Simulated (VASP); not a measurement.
# Li2B3: results and run times by method

The system is a crystal of composition Li2B3. A run at the r²SCAN level (10 atoms, 10×10×6 k mesh) took 31 min in VASP, with 1 MPI rank on an AMD EPYC (Zen 5).

Cell: 10 atoms, space group Cmce, edges of 4.446, 4.446 and 5.568 Å, angles of 90°, 90° and 132.9°, 8.07 Å³ per atom. Single points with forces and stress, run with VASP 6.6.1. Settings: a 10×10×6 k mesh; no spin polarisation. Hardware for each run: 1 MPI rank on an AMD EPYC (Zen 5).

| Method | Basis | Gap (eV) | Pressure (GPa) | Largest force (eV/Å) | Wall time | Notes |
| --- | --- | --- | --- | --- | --- | --- |
| PBE | PAW (B, Li_sv), 750 eV | none | 0.0 | 0.010 | 7.3 min | also fields on a grid |
| r²SCAN | PAW (B, Li_sv), 830 eV | none | −0.5 | 0.050 | 31 min |  |

No cost ratio is given, since the runs differ in settings. The time of r²SCAN includes a first step with PBE, which took 6.1 min.

Each step of the r²SCAN run was launched with `mpirun -np 1 vasp_std > vasp.out`.

Each time is the wall time of a single run on a host shared with other jobs, which makes it rough. Results belong to these settings; their convergence is not shown here.
